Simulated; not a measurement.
# How long does r²SCAN take for Cs2Se3?

The system is a crystal of composition Cs2Se3. A relaxation of cell and atoms at the r²SCAN+rVV10 level (10 atoms, 6×6×2 k mesh) took 2.6 min, on 4 threads of an Arm Neoverse V2.

Starting cell: 10 atoms, space group C2/c, edges of 6.966, 6.966 and 11.190 Å, angles of 96.6°, 96.6° and 134.8°, 36.78 Å³ per atom. Relaxation of cell and atoms, run with an electronic-structure code. Further output: fields on a grid. Settings: plane waves to 500 eV with PAW; a 6×6×2 k mesh; no spin polarisation. r²SCAN+rVV10 took 2.6 min on 4 threads of an Arm Neoverse V2. Result: relaxed volume 37.11 Å³/atom, gap 0.71 eV.

Starting cell: 10 atoms, space group C2/c, edges of 7.825, 7.825 and 7.789 Å, angles of 99.8°, 99.8° and 119.2°, 39.17 Å³ per atom. Relaxation of cell and atoms, run with an electronic-structure code. Settings: plane waves to 420 eV with PAW; a 4×4×4 k mesh; no spin polarisation. PBEsol took 4.8 min on 4 threads of an Arm Neoverse V2. Result: relaxed volume 36.78 Å³/atom, gap 0.47 eV.

The r²SCAN+rVV10 run was launched with `dft run input.yaml --threads 4 --pin off --max-ram 4608MiB --backend cpu --events-out ev --progress --plain --runs-dir out`.

Each time is the wall time of a single run on a shared host, where other jobs can slow it. The program was a development build of December 2026, and later builds may differ in speed. Gaps are read on the k mesh, which can miss the band edges. The results hold for the settings shown, and need not be converged.
